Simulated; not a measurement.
What PBE and RPA@PBE cost for AlBH

AlBH has 3 atoms, and is taken here as neutral and with spin multiplicity 6, which need not be its ground state. A run at the RPA@PBE/cc-pVTZ level (78 basis functions) needed 10 s, on 1 thread of an Arm Neoverse N1.

Neighbour distances: Al–B 1.94 Å, Al–H 1.58 Å. The geometry need not be a minimum. Single points, run with an electronic-structure code.

Method          Basis                    Energy (hartree)  Correlation energy (hartree)  Dipole (D)  Wall time  Hardware                                           Notes
PBE             cc-pVTZ (78 functions)   −267.29082        –                             –           11 s       1 thread, Arm Neoverse N1                          unrestricted
r²SCAN          cc-pVTZ (78 functions)   −267.43557        –                             1.52        19 s       1 thread, Arm Neoverse N1                          unrestricted; also forces
HF              cc-pVTZ (78 functions)   −266.84492        –                             –           3.8 s      1 thread, Arm Neoverse N1                          unrestricted
B3LYP           cc-pVTZ (78 functions)   −267.47995        –                             –           9.0 s      1 thread, Arm Neoverse N1                          unrestricted
HSE06           cc-pVTZ (78 functions)   −267.30699        –                             –           10 s       1 thread, Arm Neoverse N1                          unrestricted
ωB97M-V         cc-pVTZ (78 functions)   −267.41360        –                             2.02        25 s       1 thread, Arm Neoverse N1                          unrestricted; also forces
B2PLYP          cc-pVTZ (78 functions)   −267.30433        –                             –           13 s       1 thread, Arm Neoverse N1                          6 frozen orbitals; unrestricted
MP2             def2-SVP (37 functions)  −266.78378        −0.05783                      –           4.1 s      1 thread, Arm Neoverse N1                          6 frozen orbitals; restricted open-shell; also forces
RPA@PBE         cc-pVTZ (78 functions)   −267.06754        −0.26156                      –           10 s       1 thread, Arm Neoverse N1                          6 frozen orbitals; unrestricted
SC-NEVPT2(5,7)  STO-3G (15 functions)    −263.48197        –                             –           1.3 s      1 thread, Arm Neoverse N1                          frozen core; restricted open-shell
full CI         6-31G (24 functions)     −266.83703        –                             –           18 s       1 thread, Arm Neoverse N1                          6 frozen orbitals; restricted open-shell
full CI         6-31G (24 functions)     −266.83703        –                             –           10 s       1 × NVIDIA H100 + 1 thread, AMD EPYC 7R13 (Zen 3)  6 frozen orbitals; restricted open-shell

No ratio to PBE/cc-pVTZ is drawn for the higher levels, because of different hardware or settings or searches for a lower state. A busy host probably lengthened the run of full CI/6-31G (GPU).

The RPA@PBE/cc-pVTZ run was launched with:
    dft run in.yaml --threads 1 --pin off --events-out ev --progress --plain --max-ram 2393MiB

Times are wall-clock times, each measured once on a shared host, where other jobs can slow it. Other jobs may have used the GPU too. The program was a development build of December 2026, and later builds may differ in speed. Unless noted, its times include a search for a lower state from other starts. Results belong to these settings; their convergence is not shown here.
